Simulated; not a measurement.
# BGeSiH4 at 2 levels of theory: results, times and hardware

BGeSiH4 (SMILES [BH3-][Ge+]=[SiH]) has 7 atoms, and is taken here as neutral and with spin multiplicity 2. A run at the r²SCAN-D4/def2-SVP level (84 basis functions) took 3.6 s, on 1 thread of an Intel Xeon Platinum 8375C (Ice Lake).

Neighbour distances: Ge–Si 2.22 Å, B–Ge 2.21 Å, Si–H 1.49 Å, B–H 1.19 Å. Single points, computed with an electronic-structure code. Settings: unrestricted. Hardware for each run: 1 thread of an Intel Xeon Platinum 8375C (Ice Lake).

| Method | Basis | Energy (hartree) | Wall time | Notes |
| --- | --- | --- | --- | --- |
| r²SCAN-D4 | def2-SVP (84 functions) | −2393.18921 | 3.6 s | no search from other starts |
| HF | STO-3G (36 functions) | −2363.87234 | 1.9 s |  |

No cost ratio is given, since the runs differ in settings. ⟨S²⟩ of the unrestricted determinant reaches 1.33, against 0.75 for a pure spin state.

The r²SCAN-D4/def2-SVP run was launched with `dft run input.yaml --threads 1 --pin off --max-ram 2610MiB --events-out events.jsonl --progress --plain --runs-dir runs`.

Each time is the wall time of a single run on a host shared with other jobs, which makes it rough. The program was a development build of December 2026, and later builds may differ in speed. Unless noted, its times include a search for a lower state from other starts. The results hold for the settings shown, and need not be converged.
